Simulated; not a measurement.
# C3H6K at 2 levels of theory: results, times and hardware

C3H6K has 10 atoms, and is taken here with a charge of +1 and with spin multiplicity 1. A run at the r²SCAN-D4/def2-SVP level (96 basis functions) finished in 5.4 s, on 2 threads of an AMD EPYC (Zen 3). Every run below took under ten seconds.

Neighbour distances: C–C 1.34 to 1.49 Å, C–H 1.08 to 1.09 Å. No bond of normal length joins C3H6 and K, which come within 3.49 Å. Single points, run with an electronic-structure code. Hardware for each run: 2 threads of an AMD EPYC (Zen 3).

| Method | Basis | Energy (hartree) | Wall time | Notes |
| --- | --- | --- | --- | --- |
| r²SCAN-D4 | def2-SVP (96 functions) | −717.39201 | 5.4 s | no search from other starts |
| HF | STO-3G (34 functions) | −708.68381 | 0.89 s |  |

No cost ratio is given, since the runs differ in settings.

The r²SCAN-D4/def2-SVP run was launched with `dft run input.yaml --threads 2 --pin off --max-ram 4350MiB --events-out events.jsonl --progress --plain --runs-dir runs`.

Times are wall-clock times, each measured once on a shared host, where other jobs can slow it. The times of the program are those of a development build of December 2026. Unless noted, its times include a search for a lower state from other starts. Results belong to these settings; their convergence is not shown here.
